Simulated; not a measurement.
# The cost of calculations on C4H3F3O2

C4H3F3O2 (SMILES O=C(C=CO)C(F)(F)F) has 12 atoms, and is taken here as neutral and with spin multiplicity 1. A run at the CCSD(T)/def2-TZVPP level (321 basis functions) finished in 15 s, on one NVIDIA H100 GPU and 2 threads of an AMD EPYC 7R13 (Zen 3). Every run below took under a minute.

Neighbour distances include: C–F 1.32 to 1.34 Å, C–O 1.21 to 1.33 Å, C–C 1.34 to 1.55 Å, O–H 0.96 Å. Single points, computed with an electronic-structure code. Each run used one NVIDIA H100 GPU and 2 threads of an AMD EPYC 7R13 (Zen 3).

| Method | Basis | Energy (hartree) | Correlation energy (hartree) | HOMO–LUMO gap (eV) | Dipole (D) | Wall time | Notes |
| --- | --- | --- | --- | --- | --- | --- | --- |
| LDA | def2-TZVPP (321 functions) | −600.10600 | – | 3.25 | – | 7.5 s |  |
| revPBE-D4 | def2-TZVPP (321 functions) | −604.29275 | – | 3.35 | – | 4.7 s |  |
| B97M-V | def2-TZVPP (321 functions) | −604.30490 | – | 4.07 | – | 9.5 s |  |
| r²SCAN-D4 | def2-TZVPP (321 functions) | −604.17685 | – | 3.80 | 4.30 | 4.6 s | also forces |
| CAM-B3LYP-D4 | def2-TZVPP (321 functions) | −604.26702 | – | 8.27 | – | 14 s |  |
| HSE06-D4 | def2-TZVPP (321 functions) | −603.80930 | – | 5.07 | – | 13 s |  |
| PBE0-D4 | def2-TZVPP (321 functions) | −603.83610 | – | 5.84 | – | 9.0 s |  |
| PBE-QIDH | def2-TZVPP (321 functions) | −603.74069 | – | – | – | 13 s | 9 frozen orbitals |
| MP2 | def2-QZVPP (603 functions) | −603.50268 | −1.97473 | – | – | 15 s | 9 frozen orbitals |
| RPA@PBE | def2-TZVPP (321 functions) | −604.15961 | −2.77064 | – | – | 9.5 s | 9 frozen orbitals |
| CCSD(T) | def2-TZVPP (321 functions) | −603.41280 | −1.91067 | – | – | 15 s | 9 frozen orbitals |

No ratio to LDA/def2-TZVPP is drawn for the higher levels, because of different settings or a GPU on a shared host.

The CCSD(T)/def2-TZVPP run was launched with `dft run in.yaml --threads 2 --pin off --events-out ev --progress --plain --max-ram 32768MiB --backend cuda --devices 0, --max-vram 18GiB`.

Times are wall-clock times, each measured once on a host shared with other jobs, which makes it rough. Other jobs may have used the GPU too. The times of the program are those of a development build of December 2026. Unless noted, its times include a search for a lower state from other starts. Results belong to these settings; their convergence is not shown here.
